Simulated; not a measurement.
# What BLYP and B2GP-PLYP cost for CH5BrGeO

CH5BrGeO (SMILES [CH3][GeH]([OH])[Br]) has 9 atoms, and is taken here as neutral and with spin multiplicity 3, which need not be its ground state. A run at the B2GP-PLYP/STO-3G level (51 basis functions) took 9.0 s, on 4 threads of an Arm Neoverse V1. Every run below took under a minute.

Neighbour distances include: Ge–Br 2.32 Å, Ge–O 1.77 Å, Ge–C 1.94 Å, Ge–H 1.53 Å. Single point with forces, computed with an electronic-structure code. Settings: STO-3G (51 functions); unrestricted. B2GP-PLYP (20 frozen orbitals) took 9.0 s on 4 threads of an Arm Neoverse V1. Result: energy −4712.58783 hartree.

Another geometry was used too. Neighbour distances include: Ge–Br 2.40 Å, Ge–O 1.76 Å, Ge–C 1.91 Å, Ge–H 1.51 Å. The geometry need not be a minimum. Single point with forces, run with an electronic-structure code. Settings: ANO-RCC-VTZP (216 functions); unrestricted. BLYP took 40 s on 4 threads of an Arm Neoverse V1. Result: energy −4821.58643 hartree, dipole 2.05 D.

The B2GP-PLYP/STO-3G run was launched with `dft run in.yaml --threads 4 --pin off --events-out ev --progress --plain --max-ram 10444MiB`.

Times are wall-clock times, each measured once on a shared host, where other jobs can slow it. The program was a development build of December 2026, and later builds may differ in speed. Unless noted, its times include a search for a lower state from other starts. The results hold for the settings shown, and need not be converged.
